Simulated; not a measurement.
# What PBE and G₀W₀@PBE cost for Na2IBr

The system is a crystal of composition Na2IBr. A run at the G₀W₀@PBE level (4 atoms, 4×4×2 k mesh) took 69 s, on 2 threads of an Intel Xeon 6975P-C (Granite Rapids). Every run below took under five minutes.

Cell: 4 atoms, space group P4/mmm, edges of 4.410, 4.410 and 6.218 Å, angles of 90°, 30.23 Å³ per atom. Single points, computed with an electronic-structure code. Settings: no spin polarisation. Each one ran with 2 threads of an Intel Xeon 6975P-C (Granite Rapids).

| Method | Basis | k mesh | Gap (eV) | Pressure (GPa) | Wall time | Notes |
| --- | --- | --- | --- | --- | --- | --- |
| PBE | PAW, 420 eV | 6×6×4 | 3.84 | 0.7 | 5.3 s | also forces, stress, bands on a path and fields on a grid |
| r²SCAN | PAW, 500 eV | 6×6×4 | 4.61 | 0.0 | 3.8 s | also forces, stress and bands on a path |
| HSE06 | PAW, 420 eV | 4×4×4 | 4.93 | 0.3 | 46 s | also forces, stress and bands on a path |
| PBE0 | PAW, 420 eV | 4×4×4 | 5.61 | 0.3 | 54 s | also forces, stress and bands on a path |
| G₀W₀@PBE | PAW, 420 eV | 4×4×2 | 5.97 | – | 69 s | 360 empty bands; screening to 120 eV; contour deformation |

No ratio to PBE is drawn for the higher levels, since the runs differ in settings. The 5.97 eV of G₀W₀@PBE is a quasiparticle gap; its starting point has 3.84 eV.

Starting cell: 4 atoms, space group P4/mmm, edges of 4.462, 4.462 and 6.295 Å, angles of 90°, 31.33 Å³ per atom. Relaxation of cell and atoms, run with an electronic-structure code. Settings: plane waves to 500 eV with PAW; a 6×6×4 k mesh; no spin polarisation. r²SCAN took 12 s on 2 threads of an Intel Xeon 6975P-C (Granite Rapids). Result: relaxed volume 30.23 Å³/atom, gap 4.61 eV.

The G₀W₀@PBE run was launched with `dft run input.yaml --threads 2 --pin off --max-ram 2211MiB --backend cpu --events-out ev --progress --plain --runs-dir out`.

Each time is the wall time of a single run on a shared host, where other jobs can slow it. The program was a development build of December 2026, and later builds may differ in speed. Gaps are read on the k mesh, which can miss the band edges. Results belong to these settings; their convergence is not shown here.
